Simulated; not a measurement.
# CH4B: results and run times by method

CH4B (SMILES [BH3-][CH]) has 6 atoms, and is taken here with a charge of −1 and with spin multiplicity 3, which need not be its ground state. A run at the CCSD(T)/def2-TZVPPD level (142 basis functions) finished in 24 s, on 2 threads of an Arm Neoverse V1.

Neighbour distances: B–C 1.56 Å, C–H 1.10 Å, B–H 1.23 to 1.25 Å. Single points, run with an electronic-structure code. Settings: unrestricted. Hardware for each run: 2 threads of an Arm Neoverse V1.

| Method | Basis | Energy (hartree) | Wall time | Notes |
| --- | --- | --- | --- | --- |
| r²SCAN-D4 | def2-SVPD (72 functions) | −65.15405 | 1.1 s | no search from other starts |
| HF | STO-3G (14 functions) | −63.86212 | 0.06 s |  |

No cost ratio is given, since the runs differ in settings.

Another geometry was used too. Neighbour distances: B–C 1.56 Å, C–H 1.09 Å, B–H 1.24 to 1.25 Å. Single point, run with an electronic-structure code. Settings: def2-TZVPPD (142 functions); unrestricted. CCSD(T) (2 frozen orbitals) took 24 s on 2 threads of an Arm Neoverse V1. Result: energy −65.10136 hartree, correlation energy −0.31067 hartree.

The CCSD(T)/def2-TZVPPD run was launched with `dft run input.yaml --threads 2 --pin off --max-ram 4350MiB --events-out events.jsonl --progress --plain --runs-dir runs`.

Each time is the wall time of a single run on a host shared with other jobs, which makes it rough. The program was a development build of December 2026, and later builds may differ in speed. Unless noted, its times include a search for a lower state from other starts. The results hold for the settings shown, and need not be converged.
